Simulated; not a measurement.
# The cost of calculations on Al17As17H40

Al17As17H40 has 74 atoms, and is taken here as neutral and with spin multiplicity 1. A run at the PBE0-D4/def2-SVP level (1050 basis functions) took 17 s, on one NVIDIA H100 GPU and 11 threads of an AMD EPYC 7R13 (Zen 3), building on an earlier run. Every run below took under a minute.

Neighbour distances: Al–As 2.42 to 2.58 Å, As–H 1.52 to 1.53 Å, Al–H 1.60 to 1.62 Å. Single points, run with an electronic-structure code. Settings: no search from other starts; density fitting. Each one ran with one NVIDIA H100 GPU and 11 threads of an AMD EPYC 7R13 (Zen 3).

| Method | Basis | Energy (hartree) | HOMO–LUMO gap (eV) | Dipole (D) | Wall time | Notes |
| --- | --- | --- | --- | --- | --- | --- |
| PBE-D4 | def2-SVP (1050 functions) | −42142.44697 | 3.03 | – | 8.5 s | started from an earlier run |
| r²SCAN-D4 | def2-SVP (1050 functions) | −42150.00709 | 3.38 | 8.47 | 11 s | started from an earlier run; also forces |
| HF | STO-3G (499 functions) | −41646.43047 | 13.24 | – | 6.5 s |  |
| PBE0-D4 | def2-SVP (1050 functions) | −42144.06008 | 4.60 | – | 17 s | started from an earlier run |

No ratio to PBE-D4/def2-SVP is drawn for r²SCAN-D4/def2-SVP or PBE0-D4/def2-SVP, because of different settings or a start from an earlier run.

The PBE0-D4/def2-SVP run was launched with `dft run in.yaml --threads 11 --pin off --events-out ev --progress --plain --max-ram 174080MiB --backend cuda --devices 0, --max-vram 75GiB`.

Times are wall-clock times, each measured once on a shared host, where other jobs can slow it. The program was a development build of December 2026, and later builds may differ in speed. The results hold for the settings shown, and need not be converged.
